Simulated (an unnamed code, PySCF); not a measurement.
# How long does CCSD(T) take for NO?

NO has 2 atoms, and is taken here with a charge of −1 and with spin multiplicity 1.

Neighbour distances: N–O 1.25 Å. Single points, run with the unnamed code. Settings: def2-TZVPP (62 functions). Each run used 1 thread of an Arm Neoverse V1.

| Method | Energy (hartree) | Correlation energy (hartree) | Wall time | Notes |
| --- | --- | --- | --- | --- |
| BLYP | −129.88481 | – | 0.65 s |  |
| PBE | −129.75943 | – | 0.81 s |  |
| r²SCAN | −129.82048 | – | 1.9 s |  |
| HF | −129.20718 | – | 0.16 s |  |
| B3LYP | −129.89608 | – | 0.45 s |  |
| CAM-B3LYP | −129.85139 | – | 0.50 s |  |
| PBE0-D4 | −129.74762 | – | 0.38 s |  |
| B2PLYP | −129.80727 | – | 0.72 s | 2 frozen orbitals |
| MP2 | −129.63616 | −0.42898 | 0.48 s | 2 frozen orbitals |
| CCSD(T) | −129.66206 | −0.45487 | 0.83 s | 2 frozen orbitals |

No ratio to PBE is drawn for the higher levels, because of different settings or searches for a lower state. MP2 gives 94 % of the correlation energy of CCSD(T).

Another geometry was used too. Neighbour distances: N–O 1.14 Å. Single points, computed with PySCF 2.14.0 (with in-house routines). Each one ran with 1 thread of an Intel Xeon Platinum 8259CL (Cascade Lake).

| Method | Basis | Energy (hartree) | Correlation energy (hartree) | HOMO–LUMO gap (eV) | Notes |
| --- | --- | --- | --- | --- | --- |
| HF | aug-cc-pVTZ (92 functions) | −129.20593 | – | 6.00 | density fitting |
| ωB97X-D3(BJ) | ma-def2-TZVP (70 functions) | −129.91980 | – | 4.81 | density fitting |
| MP2 | aug-cc-pVTZ (92 functions) | −129.64505 | −0.43926 | – | 2 frozen orbitals |
| CCSD(T) | aug-cc-pVTZ (92 functions) | −129.67022 | −0.46443 | – | 2 frozen orbitals |

No ratio to HF/aug-cc-pVTZ is drawn for ωB97X-D3(BJ)/ma-def2-TZVP, MP2/aug-cc-pVTZ or CCSD(T)/aug-cc-pVTZ, since the runs differ in settings. The highest filled level lies above zero in at least one run, where the extra charge is then held only by the finite basis. MP2/aug-cc-pVTZ gives 95 % of the correlation energy of CCSD(T)/aug-cc-pVTZ.

The CCSD(T)/def2-TZVPP run was launched with `dft run job.yaml --threads 1 --pin off --max-ram 3480MiB --events-out events.jsonl --progress --plain --runs-dir runs`.

Times are wall-clock times, each measured once on a host shared with other jobs, which makes it rough. The times of the unnamed code are those of a development build of December 2026. Unless noted, its times include a search for a lower state from other starts. The results hold for the settings shown, and need not be converged.
